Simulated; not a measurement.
# What PBE and HSE06 cost for In14NO24

The system is a supercell of composition In14NO24 with a charge of +1 per cell. A run at the HSE06 level (39 atoms, 1×1×1 shifted k mesh) took 3.4 min, on 8 threads of an Arm Neoverse V2, building on an earlier run. Every run below took under five minutes.

Cell: 39 atoms, edges of 8.910 Å, angles of 109.5°, 13.96 Å³ per atom. Single points with forces, run with an electronic-structure code. Settings: a 1×1×1 shifted k mesh; spin-polarised; total moment held. Each one ran with 8 threads of an Arm Neoverse V2.

| Method | Basis | Gap (eV) | Largest force (eV/Å) | Net moment (μB) | Wall time | Notes |
| --- | --- | --- | --- | --- | --- | --- |
| LDA | PAW (an earlier set), 420 eV | 0.04 | 0.998 | 2.00 | 11 s |  |
| PBE | PAW (an earlier set), 550 eV | 0.07 | 0.011 | 2.00 | 18 s |  |
| r²SCAN | PAW (an earlier set), 500 eV | 0.26 | 0.635 | 2.00 | 21 s |  |
| HSE06 | PAW (an earlier set), 420 eV | 1.43 | 1.563 | 2.00 | 3.4 min | started from an earlier run; also populations, field gradients and analysis of states |

No ratio to PBE is drawn for r²SCAN or HSE06, since the runs differ in settings. The gap is 1.39 eV wider with HSE06 than with LDA.

The HSE06 run was launched with `dft run input.yaml --threads 8 --pin off --max-ram 19783MiB --backend cpu --events-out ev --progress --plain --runs-dir out`.

Times are wall-clock times, each measured once on a shared host, where other jobs can slow it. The times of the program are those of a development build of December 2026. With spin, its times can include a search for a lower state. Gaps lie between the cell's highest filled and lowest empty level on the k mesh. The 1×1×1 mesh is coarse, and a denser one would cost more. The results hold for the settings shown, and need not be converged.
